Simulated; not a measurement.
# The cost of calculations on BSiPH2F2

BSiPH2F2 (SMILES BF.F[Si]#P) has 7 atoms, and is taken here as neutral and with spin multiplicity 1. A run at the r²SCAN-D4/def2-SVP level (88 basis functions) needed 2.1 s, on 1 thread of an AMD EPYC 7R43 (Zen 3).

Neighbour distances: Si–P 2.02 Å, Si–F 1.59 Å, B–F 1.33 Å, B–H 1.18 Å. No bond of normal length joins BH2F and SiPF, which come within 2.53 Å. Single points, computed with an electronic-structure code. Each run used 1 thread of an AMD EPYC 7R43 (Zen 3).
- r²SCAN-D4 (def2-SVP, 88 functions; no search from other starts): 2.1 s; energy −856.04596 hartree, HOMO–LUMO gap 2.27 eV
- HF (STO-3G, 35 functions): 0.24 s; energy −844.01665 hartree

No cost ratio is given, since the runs differ in settings.

The r²SCAN-D4/def2-SVP run was launched with `dft run input.yaml --threads 1 --pin off --max-ram 2610MiB --events-out events.jsonl --progress --plain --runs-dir runs`.

Each time is the wall time of a single run on a host shared with other jobs, which makes it rough. The times of the program are those of a development build of December 2026. Unless noted, its times include a search for a lower state from other starts. Results belong to these settings; their convergence is not shown here.
